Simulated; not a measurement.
# How long does r²SCAN take for C5H5ClO?

C5H5ClO (SMILES OC1C=CC=C1Cl) has 12 atoms, and is taken here as neutral and with spin multiplicity 1. A run at the r²SCAN-D4/def2-SVP level (127 basis functions) needed 5.1 s, on 2 threads of an Intel Xeon at 2.5 GHz (Skylake/Cascade Lake).

Neighbour distances include: C–Cl 1.70 Å, C–O 1.40 Å, C–C 1.34 to 1.52 Å, O–H 0.96 Å. Single points, run with an electronic-structure code. Each one ran with 2 threads of an Intel Xeon at 2.5 GHz (Skylake/Cascade Lake).
- r²SCAN-D4 (def2-SVP, 127 functions; no search from other starts): 5.1 s; energy −728.38668 hartree, HOMO–LUMO gap 3.43 eV
- HF (STO-3G, 44 functions): 0.76 s; energy −718.27957 hartree

No cost ratio is given, since the runs differ in settings.

The r²SCAN-D4/def2-SVP run was launched with `dft run input.yaml --threads 2 --pin off --max-ram 5220MiB --events-out events.jsonl --progress --plain --runs-dir runs`.

Times are wall-clock times, each measured once on a host shared with other jobs, which makes it rough. The program was a development build of December 2026, and later builds may differ in speed. Unless noted, its times include a search for a lower state from other starts. Results belong to these settings; their convergence is not shown here.
